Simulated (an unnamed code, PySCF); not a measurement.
# The cost of calculations on C2H9BSi2

C2H9BSi2 (SMILES B[SiH2]C(=C)[SiH3]) has 14 atoms, and is taken here as neutral and with spin multiplicity 1. A run at the r²SCAN/def2-QZVP level (581 basis functions) took 16 s in the unnamed code, on 4 threads of an Arm Neoverse V1.

Neighbour distances include: Si–C 1.89 to 1.91 Å, B–Si 1.95 Å, C–C 1.33 Å, Si–H 1.46 to 1.48 Å. NMR calculation with field gradients, run with PySCF 2.14.0 (with in-house routines). Settings: pcSseg-1 (144 functions); density fitting; PBE0. Result: mean C shielding 36.3 ppm, mean H shielding 25.40 ppm, HOMO–LUMO gap 5.29 eV.

Another geometry was used too. Neighbour distances include: Si–C 1.89 to 1.91 Å, B–Si 1.96 Å, C–C 1.33 Å, Si–H 1.46 to 1.48 Å. Single point with forces, computed with the unnamed code. Settings: def2-QZVP (581 functions). r²SCAN took 16 s on 4 threads of an Arm Neoverse V1. Result: energy −685.33532 hartree, HOMO–LUMO gap 3.47 eV, dipole 0.85 D.

The r²SCAN/def2-QZVP run was launched with `dft run input.yaml --threads 4 --pin off --max-ram 10800MiB --backend cpu --events-out ev --progress --plain --runs-dir out`.

Each time is the wall time of a single run on a host shared with other jobs, which makes it rough. The times of the unnamed code are those of a development build of December 2026. Unless noted, its times include a search for a lower state from other starts. The results hold for the settings shown, and need not be converged.
